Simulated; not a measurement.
What PBE and CCSDT(Q) cost for CGeN

CGeN has 3 atoms, and is taken here as neutral and with spin multiplicity 2. A run at the CCSDT(Q)/cc-pVTZ level (103 basis functions) finished in 27 s, on one NVIDIA H100 GPU and 2 threads of an AMD EPYC 7R13 (Zen 3). Every run below took under a minute.

Neighbour distances: Ge–N 1.86 Å, C–N 1.18 Å. Single points, run with an electronic-structure code. Settings: cc-pVTZ (103 functions); unrestricted.

Method    Energy (hartree)  Correlation energy (hartree)  Dipole (D)  Wall time  Hardware                                            Notes
PBE       −2169.43047       –                             –           4.6 s      1 × NVIDIA H100 + 2 threads, AMD EPYC 7R13 (Zen 3)
B97M-V    −2169.45522       –                             –           2.0 s      1 × NVIDIA H100 + 2 threads, AMD EPYC 7R13 (Zen 3)
r²SCAN    −2169.78893       –                             3.42        3.0 s      1 × NVIDIA H100 + 2 threads, AMD EPYC 7R13 (Zen 3)  also forces
HF        −2167.71659       –                             –           4.5 s      1 thread, AMD EPYC 7R13 (Zen 3)
B3LYP     −2169.90559       –                             –           1.9 s      1 × NVIDIA H100 + 2 threads, AMD EPYC 7R13 (Zen 3)
PBE0      −2169.47959       –                             3.42        3.6 s      1 × NVIDIA H100 + 2 threads, AMD EPYC 7R13 (Zen 3)  also forces
ωB97M-V   −2169.72509       –                             3.41        2.5 s      1 × NVIDIA H100 + 2 threads, AMD EPYC 7R13 (Zen 3)  also forces
B2PLYP    −2169.37888       –                             –           1.9 s      1 × NVIDIA H100 + 2 threads, AMD EPYC 7R13 (Zen 3)  16 frozen orbitals
RPA@PBE   −2168.31383       −0.64077                      –           3.2 s      1 × NVIDIA H100 + 2 threads, AMD EPYC 7R13 (Zen 3)  16 frozen orbitals
CCSD(T)   −2168.13914       −0.42253                      –           6.0 s      1 × NVIDIA H100 + 2 threads, AMD EPYC 7R13 (Zen 3)  16 frozen orbitals; also forces
CCSDT(Q)  −2168.14115       −0.42454                      –           27 s       1 × NVIDIA H100 + 2 threads, AMD EPYC 7R13 (Zen 3)  16 frozen orbitals

No ratio to PBE is drawn for the higher levels, because of different settings or searches for a lower state. CCSDT(Q) lies 2.01 millihartree below CCSD(T).

Another geometry was used too. Neighbour distances: Ge–N 1.85 Å, C–N 1.20 Å. The geometry need not be a minimum. Single points, computed with an electronic-structure code. Settings: unrestricted. Hardware for each run: 1 thread of an Arm Neoverse V1.

Method  Basis                   Energy (hartree)  Correlation energy (hartree)  Wall time  Notes
PBE     cc-pVDZ (55 functions)  −2169.33489       –                             9.0 s
MP2     STO-3G (28 functions)   −2142.96147       −0.14853                      1.2 s      no frozen orbitals; also forces

No ratio is drawn from the two times, since the runs differ in settings.

The CCSDT(Q)/cc-pVTZ run was launched with:
    dft run in.yaml --threads 2 --pin off --events-out ev --progress --plain --max-ram 15360MiB --backend cuda --devices 0, --max-vram 18GiB

Each time is the wall time of a single run on a shared host, where other jobs can slow it. Other jobs may have used the GPU too. The program was a development build of December 2026, and later builds may differ in speed. Unless noted, its times include a search for a lower state from other starts. Results belong to these settings; their convergence is not shown here.
